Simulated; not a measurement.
# Timings for CH5AlCl2: PBE, CCSD(T) and more

CH5AlCl2 has 9 atoms, and is taken here as neutral and with spin multiplicity 1. A run at the CCSD(T)/def2-TZVPP level (227 basis functions) needed 63 s, on 4 threads of an Arm Neoverse V1. Every run below took under five minutes.

Neighbour distances: Al–Cl 2.09 Å, Al–H 1.56 Å, C–H 1.09 to 1.10 Å. No bond of normal length joins AlHCl2 and CH4, which come within 2.37 Å. The geometry need not be a minimum. Single points, run with an electronic-structure code. Each one ran with 4 threads of an Arm Neoverse V1.

| Method | Basis | Energy (hartree) | Correlation energy (hartree) | HOMO–LUMO gap (eV) | Wall time | Notes |
| --- | --- | --- | --- | --- | --- | --- |
| LDA | def2-TZVPP (227 functions) | −1199.68856 | – | – | 1.1 s |  |
| PBE-D4 | def2-TZVPP (227 functions) | −1203.55707 | – | – | 1.8 s |  |
| B97M-V | def2-TZVPP (227 functions) | −1203.84364 | – | – | 8.5 s |  |
| r²SCAN-D4 | def2-TZVPP (227 functions) | −1204.02216 | – | – | 3.7 s |  |
| HF | STO-3G (37 functions) | −1188.65534 | – | – | 0.10 s |  |
| B3LYP-D4 | def2-TZVPP (227 functions) | −1204.20416 | – | – | 2.5 s |  |
| PBE0-D4 | def2-TZVPP (227 functions) | −1203.66729 | – | 8.36 | 2.7 s |  |
| ωB97M-V | def2-TZVPP (227 functions) | −1204.03892 | – | – | 7.5 s |  |
| B2PLYP | def2-TZVPP (227 functions) | −1203.71565 | – | – | 4.2 s | 16 frozen orbitals |
| MP2 | def2-QZVPP (417 functions) | −1202.63873 | −0.71247 | – | 14 s | 16 frozen orbitals |
| RPA@PBE | def2-TZVPP (227 functions) | −1202.96927 | −1.12471 | – | 3.8 s | 16 frozen orbitals |
| CCSD(T) | def2-TZVPP (227 functions) | −1202.63108 | −0.73977 | – | 63 s | 16 frozen orbitals |

With matching settings and hardware, B2PLYP/def2-TZVPP took about 2.4 times as long as PBE-D4/def2-TZVPP, RPA@PBE/def2-TZVPP about 2.1 times and CCSD(T)/def2-TZVPP about 36 times. No ratio to PBE-D4/def2-TZVPP is drawn for MP2/def2-QZVPP, since the runs differ in settings.

The CCSD(T)/def2-TZVPP run was launched with `dft run in.yaml --threads 4 --pin off --events-out ev --progress --plain --max-ram 9574MiB`.

Times are wall-clock times, each measured once on a host shared with other jobs, which makes it rough. The program was a development build of December 2026, and later builds may differ in speed. Unless noted, its times include a search for a lower state from other starts. The results hold for the settings shown, and need not be converged.
